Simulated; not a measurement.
# BSiH4O: results and run times by method

BSiH4O (SMILES B[SiH2][O-]) has 7 atoms, and is taken here with a charge of −1 and with spin multiplicity 1. A geometry optimisation at the PBE0-D4/def2-TZVPD level (156 basis functions) finished in 56 s, on 2 threads of an Arm Neoverse V2. Every run below took under a minute.

Neighbour distances at the start: Si–O 1.54 Å, B–Si 1.96 Å, Si–H 1.54 Å, B–H 1.18 Å. Geometry optimisations, computed with an electronic-structure code.
- HF (def2-SVP, 66 functions): 4.1 s on 1 thread of an Intel Xeon 6975P-C (Granite Rapids); energy −390.60917 hartree
- PBE0-D4 (def2-TZVPD, 156 functions): 56 s on 2 threads of an Arm Neoverse V2; energy −391.84136 hartree

No cost ratio is given, since the runs differ in hardware and settings.

The PBE0-D4/def2-TZVPD run was launched with `dft run in.yaml --threads 2 --pin off --events-out ev --progress --plain --max-ram 4352MiB`.

Times are wall-clock times, each measured once on a host shared with other jobs, which makes it rough. The times of the program are those of a development build of December 2026. Unless noted, its times include a search for a lower state from other starts. The results hold for the settings shown, and need not be converged.
